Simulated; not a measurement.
NHSeS at 2 levels of theory: results, times and hardware

NHSeS (SMILES SN=[Se]) has 4 atoms, and is taken here as neutral and with spin multiplicity 1. A run at the r²SCAN-D4/def2-SVP level (69 basis functions) finished in 0.80 s, on 1 thread of an Intel Xeon 6975P-C (Granite Rapids). Every run below took under ten seconds.

Neighbour distances: N–Se 1.70 Å, N–S 1.63 Å, S–H 1.35 Å. Single points, computed with an electronic-structure code. Each one ran with 1 thread of an Intel Xeon 6975P-C (Granite Rapids).

Method     Basis                    Energy (hartree)  Wall time  Notes
r²SCAN-D4  def2-SVP (69 functions)  −2854.50025       0.80 s     no search from other starts
HF         STO-3G (33 functions)    −2820.95790       0.14 s

No ratio is drawn from the two times, since the runs differ in settings.

The r²SCAN-D4/def2-SVP run was launched with:
    dft run input.yaml --threads 1 --pin off --max-ram 2610MiB --events-out events.jsonl --progress --plain --runs-dir runs

Each time is the wall time of a single run on a host shared with other jobs, which makes it rough. The program was a development build of December 2026, and later builds may differ in speed. Unless noted, its times include a search for a lower state from other starts. Results belong to these settings; their convergence is not shown here.
